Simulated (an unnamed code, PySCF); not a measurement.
C3H10GeN2 at 3 levels of theory: results, times and hardware

C3H10GeN2 (SMILES C[N](C)[GeH2][CH]=N) has 16 atoms, and is taken here as neutral and with spin multiplicity 1.

Neighbour distances include: Ge–N 1.84 Å, Ge–C 1.99 Å, C–N 1.26 to 1.45 Å, Ge–H 1.50 to 1.51 Å. Single points, run with the unnamed code. Hardware for each run: 4 threads of an Arm Neoverse V1.

Method     Basis                     Energy (hartree)  Wall time  Notes
r²SCAN-D4  def2-SVP (152 functions)  −2306.22161       2.0 s      no search from other starts
HF         STO-3G (53 functions)     −2277.25155       0.24 s

No cost ratio is given, since the runs differ in settings.

Another geometry was used too. Neighbour distances include: Ge–N 1.84 Å, Ge–C 1.97 Å, C–N 1.27 to 1.44 Å, Ge–H 1.54 Å. TDDFT calculation with polarisability, computed with PySCF 2.14.0 (with in-house routines). Settings: def2-SVPD (218 functions); density fitting; continuum solvent, chloroform; CAM-B3LYP (6 singlets). Result: lowest singlet excitation 4.20 eV, HOMO–LUMO gap 7.59 eV.

The r²SCAN-D4/def2-SVP run was launched with:
    dft run input.yaml --threads 4 --pin off --max-ram 7830MiB --events-out events.jsonl --progress --plain --runs-dir runs

Each time is the wall time of a single run on a shared host, where other jobs can slow it. The times of the unnamed code are those of a development build of December 2026. Unless noted, its times include a search for a lower state from other starts. Results belong to these settings; their convergence is not shown here.
